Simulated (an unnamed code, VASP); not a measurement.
BaMg2As2: results and run times by method

The system is a crystal of composition BaMg2As2. A relaxation of cell and atoms at the r²SCAN+rVV10 level (10 atoms, 6×6×6 k mesh) finished in 3.0 min in the unnamed code, on 4 threads of an Arm Neoverse V1.

Starting cell: 10 atoms, space group I4_1/amd, edges of 8.258 Å, angles of 132.8°, 132.8° and 69°, 29.77 Å³ per atom. Relaxation of cell and atoms, run with the unnamed code. Further output: fields on a grid. Settings: plane waves to 500 eV with PAW; a 6×6×6 k mesh; no spin polarisation. r²SCAN+rVV10 took 3.0 min on 4 threads of an Arm Neoverse V1. Result: relaxed volume 30.91 Å³/atom, gap 0.54 eV.

The cell is the same as at the start above. Single point with forces and stress, run with VASP 6.6.1. Settings: plane waves to 600 eV with PAW (As, Ba_sv, Mg); a 4×4×4 k mesh; no spin polarisation; PBEsol. Result: no gap, pressure 0.3 GPa, largest force 0.025 eV/Å.

A busy host probably lengthened the run of PBEsol.

The r²SCAN+rVV10 run was launched with:
    dft run input.yaml --threads 4 --pin off --max-ram 4608MiB --backend cpu --events-out ev --progress --plain --runs-dir out

Times are wall-clock times, each measured once on a shared host, where other jobs can slow it. The unnamed code was a development build of December 2026, and later builds may differ in speed. Gaps are read on the k mesh, which can miss the band edges. The results hold for the settings shown, and need not be converged.
